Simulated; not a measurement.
# C4H6BCl: results and run times by method

C4H6BCl (SMILES BC(Cl)=CC=C) has 12 atoms, and is taken here as neutral and with spin multiplicity 1. A run at the CCSD(T)/def2-SVP level (118 basis functions) took 32 s, on 2 threads of an AMD EPYC (Zen 3). Every run below took under a minute.

Neighbour distances include: C–Cl 1.77 Å, C–C 1.35 to 1.45 Å, B–C 1.54 Å, C–H 1.09 to 1.10 Å. Single points, computed with an electronic-structure code. Hardware for each run: 2 threads of an AMD EPYC (Zen 3).

| Method | Basis | Energy (hartree) | Correlation energy (hartree) | Wall time | Notes |
| --- | --- | --- | --- | --- | --- |
| MP2 | def2-TZVPP (281 functions) | −640.10099 | −0.92624 | 22 s | 10 frozen orbitals |
| CCSD(T) | def2-SVP (118 functions) | −639.65096 | −0.83252 | 32 s | 10 frozen orbitals |

No cost ratio is given, since the runs differ in settings.

Another geometry was used too. Neighbour distances include: C–Cl 1.75 Å, C–C 1.33 to 1.44 Å, B–C 1.54 Å, C–H 1.08 Å. Single point, run with an electronic-structure code. Settings: def2-SVP (118 functions); no search from other starts. r²SCAN-D4 took 4.8 s on 2 threads of an AMD EPYC (Zen 3). Result: energy −640.60052 hartree, HOMO–LUMO gap 2.86 eV.

The CCSD(T)/def2-SVP run was launched with `dft run input.yaml --threads 2 --pin off --max-ram 5220MiB --events-out events.jsonl --progress --plain --runs-dir runs`.

Times are wall-clock times, each measured once on a host shared with other jobs, which makes it rough. The times of the program are those of a development build of December 2026. Unless noted, its times include a search for a lower state from other starts. Results belong to these settings; their convergence is not shown here.
